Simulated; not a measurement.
Timings for CLiNSe: r²SCAN, CCSD(T) and more

CLiNSe (SMILES [Li][N]=C=[Se]) has 4 atoms, and is taken here as neutral and with spin multiplicity 1. A run at the CCSD(T)/def2-TZVPP level (129 basis functions) needed 23 s, on 1 thread of an Intel Xeon at 2.5 GHz (Skylake/Cascade Lake).

Neighbour distances: C–Se 1.75 Å, C–N 1.19 Å, Li–N 1.75 Å. Single points, computed with an electronic-structure code. Each one ran with 1 thread of an Intel Xeon at 2.5 GHz (Skylake/Cascade Lake).

Method   Basis                       Energy (hartree)  Correlation energy (hartree)  HOMO–LUMO gap (eV)  Dipole (D)  Wall time  Notes
PBE0     def2-TZVPD (148 functions)  −2501.60125       –                             3.95                10.11       12 s       also forces
CCSD(T)  def2-TZVPP (129 functions)  −2500.37507       −0.67904                      –                   –           23 s       11 frozen orbitals

No cost ratio is given, since the runs differ in settings.

Another geometry was used too. Neighbour distances: C–Se 1.70 Å, C–N 1.18 Å, Li–N 1.72 Å. Single point, run with an electronic-structure code. Settings: def2-SVP (69 functions); no search from other starts. r²SCAN-D4 took 4.9 s on 1 thread of an Intel Xeon at 2.5 GHz (Skylake/Cascade Lake). Result: energy −2501.54787 hartree.

A busy host probably lengthened the run of r²SCAN-D4.

The CCSD(T)/def2-TZVPP run was launched with:
    dft run input.yaml --threads 1 --pin off --max-ram 2610MiB --events-out events.jsonl --progress --plain --runs-dir runs

Each time is the wall time of a single run on a host shared with other jobs, which makes it rough. The times of the program are those of a development build of December 2026. Unless noted, its times include a search for a lower state from other starts. Results belong to these settings; their convergence is not shown here.
